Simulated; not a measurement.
# BPNH2F at 2 levels of theory: results, times and hardware

BPNH2F (SMILES F[BH2-][N+]#P) has 6 atoms, and is taken here as neutral and with spin multiplicity 1. A run at the r²SCAN-D4/def2-SVP level (70 basis functions) needed 3.6 s, on 1 thread of an AMD EPYC (Zen 3). Every run below took under ten seconds.

Neighbour distances: P–N 1.47 Å, B–F 1.39 Å, B–N 1.47 Å, B–H 1.20 Å. Single points, run with an electronic-structure code. Hardware for each run: 1 thread of an AMD EPYC (Zen 3).

| Method | Basis | Energy (hartree) | HOMO–LUMO gap (eV) | Wall time | Notes |
| --- | --- | --- | --- | --- | --- |
| r²SCAN-D4 | def2-SVP (70 functions) | −521.64467 | 2.20 | 3.6 s | no search from other starts |
| HF | STO-3G (26 functions) | −514.21593 | – | 0.52 s |  |

No cost ratio is given, since the runs differ in settings.

The r²SCAN-D4/def2-SVP run was launched with `dft run input.yaml --threads 1 --pin off --max-ram 2610MiB --events-out events.jsonl --progress --plain --runs-dir runs`.

Each time is the wall time of a single run on a host shared with other jobs, which makes it rough. The times of the program are those of a development build of December 2026. Unless noted, its times include a search for a lower state from other starts. Results belong to these settings; their convergence is not shown here.
